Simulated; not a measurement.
Timings for GeSiH2ClF: r²SCAN, CCSD(T) and more

GeSiH2ClF has 6 atoms, and is taken here with a charge of +1 and with spin multiplicity 2. A run at the CCSD(T)/def2-SVP level (92 basis functions) needed 8.7 s, on 2 threads of an Intel Xeon 6975P-C (Granite Rapids).

Neighbour distances: Ge–Cl 2.11 Å, Ge–Si 2.62 Å, Si–F 1.60 Å, Si–H 1.48 Å. Single points, run with an electronic-structure code. Settings: unrestricted. Each run used 2 threads of an Intel Xeon 6975P-C (Granite Rapids).

Method   Basis                       Energy (hartree)  Correlation energy (hartree)  Wall time  Notes
PBE0     def2-TZVPD (201 functions)  −2926.95433       –                             6.6 s      also forces
MP2      def2-TZVPP (191 functions)  −2925.03193       −0.75106                      3.9 s      20 frozen orbitals
CCSD(T)  def2-SVP (92 functions)     −2924.25754       −0.64438                      8.7 s      20 frozen orbitals

No ratio to PBE0/def2-TZVPD is drawn for MP2/def2-TZVPP or CCSD(T)/def2-SVP, since the runs differ in settings.

Another geometry was used too. Neighbour distances: Ge–Cl 2.06 Å, Ge–Si 2.76 Å, Si–F 1.61 Å, Si–H 1.46 Å. Single point, computed with an electronic-structure code. Settings: def2-SVP (92 functions); unrestricted; no search from other starts. r²SCAN-D4 took 1.4 s on 2 threads of an Intel Xeon 6975P-C (Granite Rapids). Result: energy −2926.81921 hartree.

The CCSD(T)/def2-SVP run was launched with:
    dft run input.yaml --threads 2 --pin off --max-ram 4350MiB --events-out events.jsonl --progress --plain --runs-dir runs

Times are wall-clock times, each measured once on a host shared with other jobs, which makes it rough. The times of the program are those of a development build of December 2026. Unless noted, its times include a search for a lower state from other starts. The results hold for the settings shown, and need not be converged.
